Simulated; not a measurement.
# What PBE and HSE06 cost for MgBeS2

The system is a crystal of composition MgBeS2. A run at the HSE06 level (4 atoms, 4×4×4 k mesh) finished in 21 s, on 4 threads of an Arm Neoverse N1. Every run below took under a minute.

Cell: 4 atoms, space group R3m, edges of 6.553 Å, angles of 32.9°, 18.43 Å³ per atom. Single points with forces and stress, computed with an electronic-structure code. Settings: plane waves to 420 eV with PAW; no spin polarisation. Each one ran with 4 threads of an Arm Neoverse N1.

| Method | k mesh | Gap (eV) | Pressure (GPa) | Largest force (eV/Å) | Wall time | Notes |
| --- | --- | --- | --- | --- | --- | --- |
| PBE | 6×6×6 | 3.23 | 0.9 | 0.107 | 1.8 s |  |
| HSE06 | 4×4×4 | 4.20 | −0.2 | 0.069 | 21 s | also fields on a grid |

No ratio is drawn from the two times, since the runs differ in settings.

The HSE06 run was launched with `dft run input.yaml --threads 4 --pin off --max-ram 3686MiB --backend cpu --events-out ev --progress --plain --runs-dir out`.

Times are wall-clock times, each measured once on a host shared with other jobs, which makes it rough. The times of the program are those of a development build of December 2026. Gaps are read on the k mesh, which can miss the band edges. The results hold for the settings shown, and need not be converged.
